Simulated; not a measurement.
# What PBE and HSE06 cost for Zn33S31

The system is a supercell of composition Zn33S31. A run at the HSE06 level (64 atoms, 1×1×1 shifted k mesh) needed 42 s, on one NVIDIA H100 GPU and 4 threads of an AMD EPYC 7R13 (Zen 3). Every run below took under five minutes.

Cell: 64 atoms, edges of 10.713 Å, angles of 90°, 19.21 Å³ per atom. Single points with forces, populations and analysis of states, run with an electronic-structure code. Settings: a 1×1×1 shifted k mesh; no spin polarisation; symmetry off.

| Method | Basis | Gap (eV) | Largest force (eV/Å) | Wall time | Hardware |
| --- | --- | --- | --- | --- | --- |
| LDA | PAW, 420 eV | 0.94 | 0.116 | 9.4 s | 1 × NVIDIA H100 + 2 threads, AMD EPYC 7R13 (Zen 3) |
| PBE | PAW, 420 eV | 1.00 | 0.095 | 7.3 s | 1 × NVIDIA H100 + 2 threads, AMD EPYC 7R13 (Zen 3) |
| r²SCAN | PAW, 500 eV | 1.17 | 0.081 | 6.6 s | 1 × NVIDIA H100 + 4 threads, AMD EPYC 7R13 (Zen 3) |
| HSE06 | PAW, 420 eV | 1.60 | 0.177 | 42 s | 1 × NVIDIA H100 + 4 threads, AMD EPYC 7R13 (Zen 3) |
| PBE0 | PAW, 420 eV | 2.30 | 0.179 | 66 s | 1 × NVIDIA H100 + 2 threads, AMD EPYC 7R13 (Zen 3) |

No ratio to PBE is drawn for r²SCAN, HSE06 or PBE0, because of different hardware or settings or a GPU on a shared host. The gap is 0.60 eV wider with HSE06 than with PBE.

The HSE06 run was launched with `dft run in.yaml --threads 4 --pin off --max-ram 42750MiB --runs-dir r --events-out ev --progress --plain --backend cuda --devices 0, --max-vram 37GiB`.

Each time is the wall time of a single run on a shared host, where other jobs can slow it. Other jobs may have used the GPU too. The times of the program are those of a development build of December 2026. Gaps lie between the cell's highest filled and lowest empty level on the k mesh. The results hold for the settings shown, and need not be converged.
